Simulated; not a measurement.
# Timings for B5P6H18: PBE, PBE0 and more

B5P6H18 has 29 atoms, and is taken here with a charge of +2 and with spin multiplicity 2. A run at the PBE0-D4/def2-SVP level (268 basis functions) took 2.1 min, on 4 threads of an Arm Neoverse V1. Every run below took under five minutes.

Neighbour distances: B–P 1.94 to 1.99 Å, P–H 1.42 to 1.43 Å, B–H 1.22 to 1.23 Å. Single points, computed with an electronic-structure code. Settings: def2-SVP (268 functions); unrestricted; no search from other starts. Each one ran with 4 threads of an Arm Neoverse V1.

| Method | Energy (hartree) | Wall time | Notes |
| --- | --- | --- | --- |
| PBE-D4 | −2180.77844 | 48 s | started from an earlier run |
| revPBE-D4 | −2181.61098 | 51 s | started from an earlier run |
| PBE0-D4 | −2181.00640 | 2.1 min |  |

No ratio to PBE-D4 is drawn for PBE0-D4, since the runs differ in settings.

The PBE0-D4 run was launched with `dft run in.yaml --threads 4 --pin off --events-out ev --progress --plain --max-ram 6963MiB`.

Each time is the wall time of a single run on a host shared with other jobs, which makes it rough. The program was a development build of December 2026, and later builds may differ in speed. Results belong to these settings; their convergence is not shown here.
